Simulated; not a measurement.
What BLYP and CCSD(T) cost for C2H4OSe

C2H4OSe (SMILES C1OC[Se]1) has 8 atoms, and is taken here as neutral and with spin multiplicity 1. A run at the CCSD(T)/def2-TZVPP level (197 basis functions) needed 49 s, on 2 threads of an Arm Neoverse V2. Every run below took under a minute.

Neighbour distances: C–Se 1.97 Å, C–O 1.41 Å, C–H 1.09 Å. Single points, run with an electronic-structure code. Hardware for each run: 2 threads of an Arm Neoverse V2.

Method     Basis                       Energy (hartree)  Correlation energy (hartree)  HOMO–LUMO gap (eV)  Dipole (D)  Wall time  Notes
BLYP-D4    def2-TZVPP (197 functions)  −2555.40475       –                             3.21                –           2.7 s
revPBE-D4  def2-TZVPP (197 functions)  −2555.18252       –                             3.30                –           2.9 s
B97M-V     def2-TZVPP (197 functions)  −2554.94300       –                             3.85                –           15 s
r²SCAN-D4  def2-TZVPP (197 functions)  −2555.30938       –                             3.67                0.21        7.0 s      also forces
HSE06-D4   def2-TZVPP (197 functions)  −2554.94799       –                             4.61                –           4.4 s
PBE0-D4    def2-TZVPP (197 functions)  −2554.95307       –                             5.39                –           4.1 s
ωB97X-V    def2-TZVPP (197 functions)  −2555.13803       –                             9.88                –           10 s
PBE-QIDH   def2-TZVPP (197 functions)  −2554.60752       –                             –                   –           8.0 s      12 frozen orbitals
MP2        def2-QZVPP (380 functions)  −2554.01310       −1.18313                      –                   –           30 s       12 frozen orbitals
RPA@PBE    def2-TZVPP (197 functions)  −2554.03762       −1.31268                      –                   –           6.5 s      12 frozen orbitals
CCSD(T)    def2-TZVPP (197 functions)  −2553.67281       −0.89722                      –                   –           49 s       12 frozen orbitals

With matching settings and hardware, PBE-QIDH/def2-TZVPP took about 3.0 times as long as BLYP-D4/def2-TZVPP, RPA@PBE/def2-TZVPP about 2.4 times and CCSD(T)/def2-TZVPP about 18 times. No ratio to BLYP-D4/def2-TZVPP is drawn for r²SCAN-D4/def2-TZVPP or MP2/def2-QZVPP, since the runs differ in settings.

The CCSD(T)/def2-TZVPP run was launched with:
    dft run in.yaml --threads 2 --pin off --events-out ev --progress --plain --max-ram 4352MiB

Times are wall-clock times, each measured once on a shared host, where other jobs can slow it. The program was a development build of December 2026, and later builds may differ in speed. Unless noted, its times include a search for a lower state from other starts. The results hold for the settings shown, and need not be converged.
